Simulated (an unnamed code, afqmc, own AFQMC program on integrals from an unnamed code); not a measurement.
# What PBE and CCSD(T) cost for SiI2F

SiI2F has 4 atoms, and is taken here as neutral and with spin multiplicity 2. A run at the CCSD(T)/def2-QZVPP level (291 basis functions) finished in 17 s in the unnamed code, on one NVIDIA H100 GPU and 1 thread of an AMD EPYC 7R13 (Zen 3).

Neighbour distances: Si–I 2.45 Å, Si–F 1.62 Å. Single points, computed with the unnamed code. Settings: unrestricted; core potential. Hardware for each run: one NVIDIA H100 GPU and 1 thread of an AMD EPYC 7R13 (Zen 3).

| Method | Basis | Energy (hartree) | Correlation energy (hartree) | Wall time | Notes |
| --- | --- | --- | --- | --- | --- |
| PBE | def2-TZVP (168 functions) | −984.65200 | – | 10 s |  |
| r²SCAN | def2-TZVP (168 functions) | −985.08385 | – | 9.5 s |  |
| B3LYP | def2-TZVP (168 functions) | −985.11848 | – | 8.5 s |  |
| PBE0 | def2-TZVP (168 functions) | −984.72529 | – | 9.5 s |  |
| ωB97M-V | def2-TZVP (168 functions) | −984.83623 | – | 12 s |  |
| B2PLYP | def2-TZVP (168 functions) | −984.19032 | – | 8.5 s | 24 frozen orbitals |
| CCSD(T) | def2-TZVPP (173 functions) | −982.53313 | −0.67060 | 8.0 s | 24 frozen orbitals |
| CCSD(T) | def2-QZVPP (291 functions) | −982.62354 | −0.74469 | 17 s | 24 frozen orbitals |

No ratio to PBE/def2-TZVP is drawn for the higher levels, because of different settings or searches for a lower state.

The geometry is the same as above. Single point, run with afqmc (an in-house AFQMC program). Settings: def2-SVP (84 functions); unrestricted; 25 correlated electrons; integrals made beforehand. AFQMC/CISD (phaseless, with the CISD trial state; statistical error 0.26 millihartree) result: energy −982.09061 hartree.

The CCSD(T)/def2-QZVPP run was launched with `dft run in.yaml --threads 1 --pin off --events-out ev --progress --plain --max-ram 24576MiB --backend cuda --devices 0, --max-vram 18GiB`.

Each time is the wall time of a single run on a shared host, where other jobs can slow it. Other jobs may have used the GPU too. The times of the unnamed code are those of a development build of December 2026. Unless noted, its times include a search for a lower state from other starts. Results belong to these settings; their convergence is not shown here.
